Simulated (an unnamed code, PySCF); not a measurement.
# What PBE and CCSD(T) cost for CH8OSi2

CH8OSi2 has 12 atoms, and is taken here as neutral and with spin multiplicity 1. A run at the CCSD(T)/def2-TZVPP level (258 basis functions) finished in 3.0 min in the unnamed code, on 4 threads of an Arm Neoverse N1.

Neighbour distances include: Si–Si 2.34 Å, Si–O 1.65 Å, C–O 1.41 Å, Si–H 1.49 Å. The geometry need not be a minimum. Single points, run with the unnamed code. Each one ran with 4 threads of an Arm Neoverse N1.

| Method | Basis | Energy (hartree) | Correlation energy (hartree) | HOMO–LUMO gap (eV) | Wall time | Notes |
| --- | --- | --- | --- | --- | --- | --- |
| BLYP-D4 | def2-TZVPP (258 functions) | −697.17471 | – | – | 3.1 s |  |
| PBE-D4 | def2-TZVPP (258 functions) | −696.76635 | – | – | 3.1 s |  |
| B97M-V | def2-TZVPP (258 functions) | −697.03919 | – | – | 14 s |  |
| r²SCAN-D4 | def2-TZVPP (258 functions) | −697.09165 | – | – | 6.0 s |  |
| HF | STO-3G (36 functions) | −687.12834 | – | – | 0.15 s |  |
| B3LYP-D4 | def2-TZVPP (258 functions) | −697.27631 | – | – | 4.1 s |  |
| PBE0-D4 | def2-TZVPP (258 functions) | −696.83594 | – | 7.92 | 4.4 s |  |
| ωB97M-V | def2-TZVPP (258 functions) | −697.10179 | – | – | 13 s |  |
| PBE-QIDH | def2-TZVPP (258 functions) | −696.64448 | – | – | 8.0 s | 12 frozen orbitals |
| MP2 | def2-QZVPP (494 functions) | −696.08648 | −0.71510 | – | 32 s | 12 frozen orbitals |
| RPA@PBE | def2-TZVPP (258 functions) | −696.47080 | −1.18156 | – | 8.0 s | 12 frozen orbitals |
| CCSD(T) | def2-TZVPP (258 functions) | −696.09581 | −0.74847 | – | 3.0 min | 12 frozen orbitals |

On like hardware and at like settings, PBE-QIDH/def2-TZVPP took about 2.6 times as long as PBE-D4/def2-TZVPP, RPA@PBE/def2-TZVPP about 2.6 times and CCSD(T)/def2-TZVPP about 58 times. No ratio to PBE-D4/def2-TZVPP is drawn for MP2/def2-QZVPP, since the runs differ in settings.

Neighbour distances include: Si–Si 2.34 Å, Si–O 1.65 Å, C–O 1.41 Å, Si–H 1.49 Å. Single points, computed with PySCF 2.14.0. Each run used 1 thread of an Arm Neoverse V2.

| Method | Basis | Energy (hartree) | HOMO–LUMO gap (eV) | Dipole (D) | Notes |
| --- | --- | --- | --- | --- | --- |
| SVWN5 | def2-SVPD (155 functions) | −693.59652 | 5.54 | 1.06 | also forces |
| HF | def2-SVP (104 functions) | −694.99754 | 14.50 | 1.42 | also forces |
| PBE0 | def2-SVP (104 functions) | −696.48338 | 8.21 | 1.23 | also forces |
| B2PLYP | 6-31G* (80 functions) | −696.69260 | – | – | 12 frozen orbitals |
| G₀W₀@B3LYP | ANO-RCC-VDZP (104 functions) | – | 11.80 | – | sfX2C |

The GW gap is that between quasiparticle levels.

Another geometry was used too. Neighbour distances include: Si–Si 2.34 Å, Si–O 1.67 Å, C–O 1.40 Å, Si–H 1.49 to 1.50 Å. NMR calculations, computed with PySCF 2.14.0 (with in-house routines). Settings: pcSseg-2 (270 functions); density fitting. Each run used 1 thread of an Arm Neoverse V1.

| Method | Mean C shielding (ppm) | Mean H shielding (ppm) | HOMO–LUMO gap (eV) |
| --- | --- | --- | --- |
| PBE | 119.2 | 27.08 | 5.51 |
| B3LYP | 120.7 | 27.45 | 7.48 |

The CCSD(T)/def2-TZVPP run was launched with `dft run in.yaml --threads 4 --pin off --events-out ev --progress --plain --max-ram 9574MiB`.

Each time is the wall time of a single run on a shared host, where other jobs can slow it. The times of the unnamed code are those of a development build of December 2026. Unless noted, its times include a search for a lower state from other starts. The results hold for the settings shown, and need not be converged.
